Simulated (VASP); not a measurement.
# ReSb2: results and run times by method

The system is a crystal of composition ReSb2. A run at the r²SCAN level (3 atoms, 6×6×6 k mesh) needed 97 s in VASP, with 1 MPI rank on an Intel Xeon Platinum 8481C (Sapphire Rapids). Every run below took under five minutes.

Starting cell: 3 atoms, space group Fm-3m, edges of 4.538 Å, angles of 60°, 22.03 Å³ per atom. Relaxation of cell and atoms, computed with VASP 6.6.1. Settings: plane waves to 600 eV with PAW (Re, Sb); a 9×9×9 k mesh; no spin polarisation. PBE took 81 s with 1 MPI rank on an AMD EPYC 9R45 (Zen 5). Result: relaxed volume 22.86 Å³/atom, no gap.

Another cell: 3 atoms, space group Fm-3m, edges of 4.556 Å, angles of 60°, 22.29 Å³ per atom. Single point, run with VASP 6.6.1. Settings: plane waves to 660 eV with PAW (Re, Sb); a 6×6×6 k mesh; no spin polarisation. r²SCAN took 97 s with 1 MPI rank on an Intel Xeon Platinum 8481C (Sapphire Rapids). Result: no gap, pressure 0.0 GPa.

The time of r²SCAN includes a first step with PBE, which took 27 s.

Each step of the r²SCAN run was launched with `mpirun -np 1 vasp_std > vasp.out`.

Times are wall-clock times, each measured once on a host shared with other jobs, which makes it rough. The results hold for the settings shown, and need not be converged.
